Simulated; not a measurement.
# C2H8NSb: results and run times by method

C2H8NSb (SMILES C[N](C)[SbH2]) has 12 atoms, and is taken here as neutral and with spin multiplicity 1. A run at the CCSD(T)/def2-TZVPP level (255 basis functions) needed 4.4 min, on 4 threads of an Arm Neoverse V2. Every run below took under five minutes.

Neighbour distances: Sb–N 2.06 Å, C–N 1.45 Å, Sb–H 1.71 Å, C–H 1.09 to 1.10 Å. Single points, computed with an electronic-structure code. Settings: core potential. Hardware for each run: 4 threads of an Arm Neoverse V2.

| Method | Basis | Energy (hartree) | Correlation energy (hartree) | HOMO–LUMO gap (eV) | Dipole (D) | Wall time | Notes |
| --- | --- | --- | --- | --- | --- | --- | --- |
| LDA | def2-TZVPP (255 functions) | −374.45231 | – | 3.11 | – | 1.4 s |  |
| BLYP-D4 | def2-TZVPP (255 functions) | −375.94587 | – | 3.24 | – | 2.2 s |  |
| B97M-V | def2-TZVPP (255 functions) | −376.04004 | – | 3.71 | – | 10 s |  |
| r²SCAN-D4 | def2-TZVPP (255 functions) | −376.05849 | – | 3.71 | 0.75 | 5.5 s | also forces |
| HSE06-D4 | def2-TZVPP (255 functions) | −375.88319 | – | 4.48 | – | 3.4 s |  |
| LC-ωPBE | def2-TZVPP (255 functions) | −375.99702 | – | 9.82 | – | 2.8 s |  |
| PBE0-D4 | def2-TZVPP (255 functions) | −375.89381 | – | 5.24 | – | 3.2 s |  |
| B2PLYP | def2-TZVPP (255 functions) | −375.71179 | – | – | – | 7.0 s | 7 frozen orbitals |
| MP2 | def2-QZVPP (493 functions) | −375.32662 | −1.20676 | – | – | 27 s | 7 frozen orbitals |
| RPA@PBE | def2-TZVPP (255 functions) | −375.52627 | −1.46793 | – | – | 7.5 s | 7 frozen orbitals |
| CCSD(T) | def2-TZVPP (255 functions) | −375.10634 | −0.99578 | – | – | 4.4 min | 7 frozen orbitals |

At the same numerical settings on the same kind of machine, B2PLYP/def2-TZVPP took about 5.2 times as long as LDA/def2-TZVPP, RPA@PBE/def2-TZVPP about 5.6 times and CCSD(T)/def2-TZVPP about 200 times. No ratio to LDA/def2-TZVPP is drawn for r²SCAN-D4/def2-TZVPP or MP2/def2-QZVPP, since the runs differ in settings.

The CCSD(T)/def2-TZVPP run was launched with `dft run in.yaml --threads 4 --pin off --events-out ev --progress --plain --max-ram 10444MiB`.

Each time is the wall time of a single run on a host shared with other jobs, which makes it rough. The program was a development build of December 2026, and later builds may differ in speed. Unless noted, its times include a search for a lower state from other starts. The results hold for the settings shown, and need not be converged.
